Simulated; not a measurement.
# AlSiH2ClF: results and run times by method

AlSiH2ClF has 6 atoms, and is taken here as neutral and with spin multiplicity 2. A run at the r²SCAN-D4/def2-SVP level (78 basis functions) took 4.2 s, on 1 thread of an Intel Xeon 6975P-C (Granite Rapids).

Neighbour distances include: Si–Cl 2.14 Å, Al–Cl 2.31 Å, Al–Si 2.59 Å, Al–F 1.66 Å. Single points, run with an electronic-structure code. Settings: unrestricted. Hardware for each run: 1 thread of an Intel Xeon 6975P-C (Granite Rapids).

| Method | Basis | Energy (hartree) | Wall time | Notes |
| --- | --- | --- | --- | --- |
| r²SCAN-D4 | def2-SVP (78 functions) | −1092.67271 | 4.2 s | no search from other starts |
| HF | STO-3G (34 functions) | −1078.39368 | 0.52 s |  |

No cost ratio is given, since the runs differ in settings.

The r²SCAN-D4/def2-SVP run was launched with `dft run input.yaml --threads 1 --pin off --max-ram 2610MiB --events-out events.jsonl --progress --plain --runs-dir runs`.

Times are wall-clock times, each measured once on a shared host, where other jobs can slow it. The program was a development build of December 2026, and later builds may differ in speed. Unless noted, its times include a search for a lower state from other starts. Results belong to these settings; their convergence is not shown here.
